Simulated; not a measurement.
# CH9AlGaNO: results and run times by method

CH9AlGaNO has 14 atoms, and is taken here as neutral and with spin multiplicity 3, which need not be its ground state. A run at the PBE0/def2-SVPD level (197 basis functions) finished in 1.9 min, on 2 threads of an Intel Xeon at 2.5 GHz (Skylake/Cascade Lake). Every run below took under five minutes.

Neighbour distances include: Ga–Al 2.94 Å, Ga–O 1.98 Å, Ga–N 2.01 Å, Al–O 1.86 Å. Single point, run with an electronic-structure code. Settings: def2-SVPD (197 functions); unrestricted. PBE0 took 1.9 min on 2 threads of an Intel Xeon at 2.5 GHz (Skylake/Cascade Lake). Result: energy −2339.68896 hartree.

Another geometry was used too. Neighbour distances include: Ga–Al 2.86 Å, Ga–O 1.97 Å, Ga–N 2.00 Å, Al–O 1.82 Å. Single point, computed with an electronic-structure code. Settings: def2-SVP (137 functions); unrestricted; no search from other starts. r²SCAN-D4 took 12 s on 2 threads of an Intel Xeon at 2.5 GHz (Skylake/Cascade Lake). Result: energy −2340.11243 hartree.

The PBE0/def2-SVPD run was launched with `dft run input.yaml --threads 2 --pin off --max-ram 4350MiB --events-out events.jsonl --progress --plain --runs-dir runs`.

Times are wall-clock times, each measured once on a host shared with other jobs, which makes it rough. The program was a development build of December 2026, and later builds may differ in speed. Unless noted, its times include a search for a lower state from other starts. The results hold for the settings shown, and need not be converged.
